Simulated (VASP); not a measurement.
# What LDA and r²SCAN cost for YbTe

The system is a crystal of composition YbTe. A run at the r²SCAN level (2 atoms, 9×9×9 k mesh) took 7.7 min in VASP, with 1 MPI rank on an Intel Xeon Platinum 8559C (Emerald Rapids).

Cell: 2 atoms, space group Fm-3m, edges of 4.498 Å, angles of 60°, 32.17 Å³ per atom. Single points, computed with VASP 6.6.1. Settings: a 9×9×9 k mesh; no spin polarisation. Hardware for each run: 1 MPI rank on an Intel Xeon Platinum 8559C (Emerald Rapids).

| Method | Basis | Gap (eV) | Pressure (GPa) | Wall time |
| --- | --- | --- | --- | --- |
| LDA | PAW (Te, Yb), 600 eV | none | −5.3 | 51 s |
| PBEsol | PAW (Te, Yb), 600 eV | none | −3.0 | 84 s |
| r²SCAN | PAW (Te, Yb), 800 eV | none | −1.9 | 7.7 min |

No ratio to LDA is drawn for r²SCAN, since the runs differ in settings. The time of r²SCAN includes a first step with PBE, which took 2.1 min.

Each step of the r²SCAN run was launched with `mpirun -np 1 vasp_std > vasp.out`.

Each time is the wall time of a single run on a shared host, where other jobs can slow it. Results belong to these settings; their convergence is not shown here.
